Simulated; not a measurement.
Timings for GaHF: PBE, CCSDT(Q) and more

GaHF has 3 atoms, and is taken here with a charge of +1 and with spin multiplicity 3, which need not be its ground state. A run at the CCSDT(Q)/cc-pVDZ level (46 basis functions) needed 30 s, on 1 thread of an Arm Neoverse V1.

Neighbour distances: Ga–F 1.77 Å, Ga–H 1.61 Å. Single points, computed with an electronic-structure code. Settings: cc-pVDZ (46 functions). Hardware for each run: 1 thread of an Arm Neoverse V1.

Method         Energy (hartree)  Correlation energy (hartree)  Wall time  Notes
PBE            −2024.42560       –                             3.3 s      unrestricted
r²SCAN         −2024.75739       –                             11 s       unrestricted
HF             −2022.81758       –                             3.1 s      unrestricted
B3LYP          −2024.85695       –                             2.2 s      unrestricted
PBE0           −2024.45767       –                             2.2 s      unrestricted
ωB97M-V        −2024.66723       –                             10 s       unrestricted
B2PLYP         −2024.31922       –                             4.2 s      15 frozen orbitals; unrestricted
RPA@PBE        −2023.15706       −0.38341                      5.5 s      15 frozen orbitals; unrestricted
MRCISD+Q(4,6)  −2023.04875       –                             4.4 s      frozen core; restricted open-shell; no search from other starts
CCSD(T)        −2023.05142       −0.23497                      14 s       15 frozen orbitals; unrestricted
CCSDT          −2023.05196       −0.24056                      30 s       15 frozen orbitals; restricted open-shell
CCSDT(Q)       −2023.05333       −0.23687                      30 s       15 frozen orbitals; unrestricted

No ratio to PBE is drawn for the higher levels, because of different settings or searches for a lower state. Some correlated runs don't start from the lowest Hartree–Fock determinant. CCSDT(Q) lies 1.91 millihartree below CCSD(T). The T1 diagnostic reaches 0.068, so coupled cluster is less dependable here than usual.

The CCSDT(Q) run was launched with:
    dft run in.yaml --threads 1 --pin off --events-out ev --progress --plain --max-ram 2393MiB

Times are wall-clock times, each measured once on a host shared with other jobs, which makes it rough. The program was a development build of December 2026, and later builds may differ in speed. Unless noted, its times include a search for a lower state from other starts. Results belong to these settings; their convergence is not shown here.
